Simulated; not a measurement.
# What PBE and r²SCAN cost for Li3SF

The system is a crystal of composition Li3SF. A run at the r²SCAN level (10 atoms, 6×6×6 k mesh) finished in 3.8 min, on 1 thread of an Intel Xeon Platinum 8488C (Sapphire Rapids). Every run below took under five minutes.

Cell: 10 atoms, space group C2/m, edges of 5.520, 5.561 and 5.513 Å, angles of 59.8°, 59.3° and 59.7°, 11.85 Å³ per atom. Single points, computed with an electronic-structure code. Settings: a 6×6×6 k mesh; no spin polarisation. Hardware for each run: 1 thread of an Intel Xeon Platinum 8488C (Sapphire Rapids).
- LDA (plane waves to 420 eV with PAW; also forces, stress, bands on a path, DOS, Bader charges, populations and fields on a grid): 2.3 min; gap 4.24 eV, pressure −4.5 GPa, largest force 0.020 eV/Å
- PBE (plane waves to 420 eV with PAW; started from an earlier run; also analysis of states): 17 s; gap 4.46 eV
- r²SCAN (plane waves to 500 eV with PAW; also forces, stress, bands on a path, DOS, Bader charges and populations): 3.8 min; gap 5.26 eV, pressure −1.3 GPa, largest force 0.022 eV/Å

No ratio to PBE is drawn for r²SCAN, since the runs differ in settings.

The r²SCAN run was launched with `dft run input.yaml --threads 1 --pin off --max-ram 2560MiB --backend cpu --events-out ev --progress --plain --runs-dir out`.

Times are wall-clock times, each measured once on a host shared with other jobs, which makes it rough. The program was a development build of December 2026, and later builds may differ in speed. Gaps are read on the k mesh, which can miss the band edges. The results hold for the settings shown, and need not be converged.
